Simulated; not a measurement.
# What PBE and PBE0 cost for CuO

The system is a crystal of composition CuO. A run at the PBE0 level (4 atoms, 6×6×4 k mesh) needed 24 s, on 2 threads of an Arm Neoverse V1. Every run below took under a minute.

Cell: 4 atoms, space group P6_3/mmc, edges of 3.180, 3.180 and 4.431 Å, angles of 90°, 90° and 120°, 9.70 Å³ per atom. Single points with forces and stress, computed with an electronic-structure code. Settings: no spin polarisation.
- PBE (plane waves to 420 eV with PAW; 6×6×4 mesh): 0.80 s on 2 threads of an Arm Neoverse V1; no gap, pressure 6.2 GPa
- r²SCAN+U (plane waves to 500 eV with PAW; 10×10×6 mesh; U = 4.5 eV on Cu; also bands on a path): 18 s on 2 threads of an Intel Xeon Platinum 8259CL (Cascade Lake); no gap, pressure 0.4 GPa
- PBE0 (plane waves to 420 eV with PAW; 6×6×4 mesh): 24 s on 2 threads of an Arm Neoverse V1; no gap, pressure −1.0 GPa

No ratio to PBE is drawn for r²SCAN+U or PBE0, because of different hardware or settings or a very short run.

The PBE0 run was launched with `dft run input.yaml --threads 2 --pin off --max-ram 5632MiB --backend cpu --events-out ev --progress --plain --runs-dir out`.

Times are wall-clock times, each measured once on a shared host, where other jobs can slow it. The program was a development build of December 2026, and later builds may differ in speed. Results belong to these settings; their convergence is not shown here.
